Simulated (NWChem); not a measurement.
# The cost of calculations on C2BCl2

C2BCl2 (SMILES [C]#CB(Cl)Cl) has 5 atoms, and is taken here as neutral and with spin multiplicity 2. A run at the B2PLYP/pcseg-1 level (78 basis functions) finished in 40 s in NWChem, on 1 thread of an Intel Xeon 6975P-C (Granite Rapids). Every run below took under a minute.

Neighbour distances: B–Cl 1.71 Å, C–C 1.20 Å, B–C 1.52 Å. Single points, run with NWChem 7.3.0. Settings: unrestricted. Each one ran with 1 thread of an Intel Xeon 6975P-C (Granite Rapids).

| Method | Basis | Energy (hartree) | Dipole (D) | Wall time | Notes |
| --- | --- | --- | --- | --- | --- |
| HF | def2-SVP (78 functions) | −1018.99866 | 0.72 | 20 s | also forces |
| PBE0 | def2-SVP (78 functions) | −1020.57372 | 0.31 | 33 s | also forces |
| B2PLYP | pcseg-1 (78 functions) | −1020.89678 | – | 40 s | 13 frozen orbitals |

No ratio to HF/def2-SVP is drawn for PBE0/def2-SVP or B2PLYP/pcseg-1, since the runs differ in settings. ⟨S²⟩ of the unrestricted determinant reaches 1.16, against 0.75 for a pure spin state.

The B2PLYP/pcseg-1 run was launched with `nwchem c2bcl2.nw > c2bcl2.out`.

Times are wall-clock times, each measured once on a host shared with other jobs, which makes it rough. The results hold for the settings shown, and need not be converged.
